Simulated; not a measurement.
# How long does r²SCAN take for Ga5AlSb6?

The system is a crystal of composition Ga5AlSb6. A run at the r²SCAN level (12 atoms, 8×8×2 k mesh) finished in 1.8 min, on 4 threads of an Intel Xeon 6975P-C (Granite Rapids).

Cell: 12 atoms, space group P-4m2, edges of 4.398, 4.398 and 18.631 Å, angles of 90°, 30.03 Å³ per atom. Single points with forces and stress, run with an electronic-structure code. Settings: no spin polarisation. Each one ran with 4 threads of an Intel Xeon 6975P-C (Granite Rapids).

| Method | Basis | k mesh | Gap (eV) | Pressure (GPa) | Largest force (eV/Å) | Wall time | Notes |
| --- | --- | --- | --- | --- | --- | --- | --- |
| PBE | PAW, 420 eV | 6×6×2 | none | 0.0 | 0.005 | 6.8 s |  |
| r²SCAN | PAW, 500 eV | 8×8×2 | 0.35 | −1.8 | 0.062 | 1.8 min | also bands on a path, DOS, populations and fields on a grid |

No cost ratio is given, since the runs differ in settings.

The r²SCAN run was launched with `dft run input.yaml --threads 4 --pin off --max-ram 8192MiB --backend cpu --events-out ev --progress --plain --runs-dir out`.

Each time is the wall time of a single run on a host shared with other jobs, which makes it rough. The times of the program are those of a development build of December 2026. Gaps are read on the k mesh, which can miss the band edges. The results hold for the settings shown, and need not be converged.
